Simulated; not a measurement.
# CSbSi2: results and run times by method

CSbSi2 (SMILES C1#[Si][Sb]=[Si-]1) has 4 atoms, and is taken here with a charge of −1 and with spin multiplicity 1. A run at the r²SCAN-D4/def2-SVPD level (100 basis functions) finished in 3.9 s, on 1 thread of an Arm Neoverse V1. Every run below took under ten seconds.

Neighbour distances: Si–Sb 2.84 Å, Si–C 1.77 Å. Single points, run with an electronic-structure code. Each one ran with 1 thread of an Arm Neoverse V1.

| Method | Basis | Energy (hartree) | HOMO–LUMO gap (eV) | Wall time | Notes |
| --- | --- | --- | --- | --- | --- |
| r²SCAN-D4 | def2-SVPD (100 functions) | −857.10069 | 0.31 | 3.9 s | no search from other starts; core potential |
| HF | STO-3G (50 functions) | −6859.65699 | – | 1.4 s |  |

No ratio is drawn from the two times, since the runs differ in settings. The highest filled level lies above zero in at least one run, where the extra charge is then held only by the finite basis.

The r²SCAN-D4/def2-SVPD run was launched with `dft run input.yaml --threads 1 --pin off --max-ram 2610MiB --events-out events.jsonl --progress --plain --runs-dir runs`.

Each time is the wall time of a single run on a shared host, where other jobs can slow it. The times of the program are those of a development build of December 2026. Unless noted, its times include a search for a lower state from other starts. The results hold for the settings shown, and need not be converged.
